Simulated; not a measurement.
# How long does CCSDT(Q) take for CH2Ga?

CH2Ga has 4 atoms, and is taken here with a charge of +1 and with spin multiplicity 1. A run at the CCSDT(Q)/cc-pVTZ level (101 basis functions) finished in 5.5 s, on one NVIDIA H100 GPU and 2 threads of an AMD EPYC 7R13 (Zen 3). Every run below took under a minute.

Neighbour distances: Ga–C 1.97 Å, Ga–H 1.56 to 1.57 Å. Single points, run with an electronic-structure code.

| Method | Basis | Energy (hartree) | Correlation energy (hartree) | Wall time | Hardware | Notes |
| --- | --- | --- | --- | --- | --- | --- |
| PBE | cc-pVTZ (101 functions) | −1963.28365 | – | 21 s | 1 thread, AMD EPYC 7R13 (Zen 3) | unrestricted |
| revPBE | cc-pVTZ (101 functions) | −1963.48928 | – | 21 s | 1 thread, AMD EPYC 7R13 (Zen 3) | unrestricted |
| r²SCAN | cc-pVTZ (101 functions) | −1963.59740 | – | 44 s | 1 thread, AMD EPYC 7R13 (Zen 3) | unrestricted |
| HF | cc-pVTZ (101 functions) | −1961.82766 | – | 11 s | 1 thread, AMD EPYC 7R13 (Zen 3) | unrestricted |
| B3LYP | cc-pVTZ (101 functions) | −1963.68707 | – | 11 s | 1 thread, AMD EPYC 7R13 (Zen 3) | unrestricted |
| PBE0 | cc-pVTZ (101 functions) | −1963.32513 | – | 14 s | 1 thread, AMD EPYC 7R13 (Zen 3) | unrestricted |
| ωB97M-V | cc-pVTZ (101 functions) | −1963.49924 | – | 51 s | 1 thread, AMD EPYC 7R13 (Zen 3) | unrestricted |
| B2PLYP | cc-pVTZ (101 functions) | −1963.17817 | – | 17 s | 1 thread, AMD EPYC 7R13 (Zen 3) | 15 frozen orbitals; unrestricted |
| RPA@PBE | cc-pVTZ (101 functions) | −1962.12314 | −0.35593 | 21 s | 1 thread, AMD EPYC 7R13 (Zen 3) | 15 frozen orbitals; unrestricted |
| CCSD(T) | cc-pVTZ (101 functions) | −1961.99458 | −0.20494 | 6.5 s | 1 thread, AMD EPYC 7R13 (Zen 3) | 15 frozen orbitals |
| CCSD(T) | def2-QZVPP (206 functions) | −1962.00843 | −0.21302 | 38 s | 1 thread, Intel Xeon 6975P-C (Granite Rapids) | 15 frozen orbitals |
| CCSDT(Q) | cc-pVTZ (101 functions) | −1961.99710 | −0.20746 | 5.5 s | 1 × NVIDIA H100 + 2 threads, AMD EPYC 7R13 (Zen 3) | 15 frozen orbitals |
| CCSDTQ | cc-pVDZ (51 functions) | −1961.88994 | −0.17891 | 17 s | 1 × NVIDIA H100 + 2 threads, AMD EPYC 7R13 (Zen 3) | 15 frozen orbitals |

No ratio to PBE/cc-pVTZ is drawn for the higher levels, because of different hardware or settings or searches for a lower state. ⟨S²⟩ of the unrestricted determinant reaches 0.94, against 0.00 for a pure spin state. CCSDT(Q)/cc-pVTZ lies 2.52 millihartree below CCSD(T)/cc-pVTZ.

The CCSDT(Q)/cc-pVTZ run was launched with `dft run in.yaml --threads 2 --pin off --events-out ev --progress --plain --max-ram 16896MiB --backend cuda --devices 0, --max-vram 18GiB`.

Each time is the wall time of a single run on a shared host, where other jobs can slow it. Other jobs may have used the GPU too. The times of the program are those of a development build of December 2026. Unless noted, its times include a search for a lower state from other starts. Results belong to these settings; their convergence is not shown here.
